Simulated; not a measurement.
# InSnH4O2Cl: results and run times by method

InSnH4O2Cl has 9 atoms, and is taken here as neutral and with spin multiplicity 1. A run at the r²SCAN-D4/def2-SVP level (118 basis functions) finished in 1.4 s, on 2 threads of an Intel Xeon 6975P-C (Granite Rapids).

Neighbour distances: Sn–Cl 2.37 Å, Sn–O 2.29 to 2.30 Å, In–O 2.39 Å, O–H 0.96 Å. No bond of normal length joins InSnH2O2Cl, H and H, which come within 0.80 Å. Single points, computed with an electronic-structure code. Each run used 2 threads of an Intel Xeon 6975P-C (Granite Rapids).
- r²SCAN-D4 (def2-SVP, 118 functions; no search from other starts; core potential): 1.4 s; energy −1017.39937 hartree, HOMO–LUMO gap 3.82 eV
- HF (STO-3G, 77 functions): 0.95 s; energy −12250.79854 hartree

No ratio is drawn from the two times, since the runs differ in settings.

The r²SCAN-D4/def2-SVP run was launched with `dft run input.yaml --threads 2 --pin off --max-ram 4350MiB --events-out events.jsonl --progress --plain --runs-dir runs`.

Times are wall-clock times, each measured once on a host shared with other jobs, which makes it rough. The program was a development build of December 2026, and later builds may differ in speed. Unless noted, its times include a search for a lower state from other starts. The results hold for the settings shown, and need not be converged.
